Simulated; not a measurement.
# Timings for C2H11InOSi: LDA, CCSD(T) and more

C2H11InOSi (SMILES [CH3][InH-]([CH3])[OH+][SiH3]) has 16 atoms, and is taken here as neutral and with spin multiplicity 1. A run at the CCSD(T)/def2-SVP level (141 basis functions) needed 30 s, on 4 threads of an Arm Neoverse V2. Every run below took under a minute.

Neighbour distances include: In–O 2.48 Å, In–C 2.16 to 2.17 Å, Si–O 1.67 Å, In–H 1.75 Å. Single points, run with an electronic-structure code. Settings: core potential. Each run used 4 threads of an Arm Neoverse V2.

| Method | Basis | Energy (hartree) | Correlation energy (hartree) | HOMO–LUMO gap (eV) | Dipole (D) | Wall time | Notes |
| --- | --- | --- | --- | --- | --- | --- | --- |
| LDA | def2-TZVPP (339 functions) | −634.93134 | – | 3.89 | – | 2.6 s |  |
| BLYP-D4 | def2-TZVPP (339 functions) | −637.67407 | – | 3.88 | – | 5.5 s |  |
| B97M-V | def2-TZVPP (339 functions) | −637.68464 | – | 4.33 | – | 20 s |  |
| r²SCAN-D4 | def2-TZVPP (339 functions) | −637.73153 | – | 4.59 | 2.81 | 10 s | also forces |
| HSE06-D4 | def2-TZVPP (339 functions) | −637.45463 | – | 5.17 | – | 8.0 s |  |
| LC-ωPBE | def2-TZVPP (339 functions) | −637.63154 | – | 10.63 | – | 6.0 s |  |
| PBE0-D4 | def2-TZVPP (339 functions) | −637.47287 | – | 5.93 | – | 7.5 s |  |
| B2PLYP | def2-TZVPP (339 functions) | −637.30809 | – | – | – | 14 s | 12 frozen orbitals |
| MP2 | def2-TZVPP (339 functions) | −636.29105 | −1.04778 | – | – | 9.5 s | 12 frozen orbitals |
| RPA@PBE | def2-TZVPP (339 functions) | −636.89155 | −1.71875 | – | – | 16 s | 12 frozen orbitals |
| CCSD(T) | def2-SVP (141 functions) | −635.72874 | −0.78563 | – | – | 30 s | 12 frozen orbitals |

On like hardware and at like settings, B2PLYP/def2-TZVPP took about 5.2 times as long as LDA/def2-TZVPP, MP2/def2-TZVPP about 3.6 times and RPA@PBE/def2-TZVPP about 6.1 times. No ratio to LDA/def2-TZVPP is drawn for r²SCAN-D4/def2-TZVPP or CCSD(T)/def2-SVP, since the runs differ in settings.

The CCSD(T)/def2-SVP run was launched with `dft run in.yaml --threads 4 --pin off --events-out ev --progress --plain --max-ram 11315MiB`.

Times are wall-clock times, each measured once on a host shared with other jobs, which makes it rough. The times of the program are those of a development build of December 2026. Unless noted, its times include a search for a lower state from other starts. Results belong to these settings; their convergence is not shown here.
